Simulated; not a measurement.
# The cost of calculations on MoSi128

The system is a supercell of composition MoSi128. A run at the HSE06 level (129 atoms, 1×1×1 shifted k mesh) finished in 46 s, on one NVIDIA H100 GPU and 4 threads of an AMD EPYC 7R13 (Zen 3), building on an earlier run. Every run below took under a minute.

Cell: 129 atoms, edges of 15.471 Å, angles of 60°, 20.30 Å³ per atom. Single points with forces, run with an electronic-structure code. Settings: no spin polarisation. Hardware for each run: one NVIDIA H100 GPU and 4 threads of an AMD EPYC 7R13 (Zen 3).
- PBE (plane waves to 420 eV with PAW (an earlier set); 2×2×2 shifted mesh; started from an earlier run; also populations and analysis of states): 23 s; gap 0.46 eV, largest force 0.211 eV/Å
- r²SCAN (plane waves to 500 eV with PAW (an earlier set); 2×2×2 shifted mesh): 23 s; gap 0.61 eV, largest force 0.255 eV/Å
- HSE06 (plane waves to 420 eV with PAW (an earlier set); 1×1×1 shifted mesh; started from an earlier run; also populations and analysis of states): 46 s; gap 1.07 eV, largest force 0.253 eV/Å

No ratio to PBE is drawn for r²SCAN or HSE06, since the runs differ in settings.

Times are wall-clock times, each measured once on a host shared with other jobs, which makes it rough. Other jobs may have used the GPU too. The times of the program are those of a development build of December 2026. Gaps lie between the cell's highest filled and lowest empty level on the k mesh. Results belong to these settings; their convergence is not shown here.
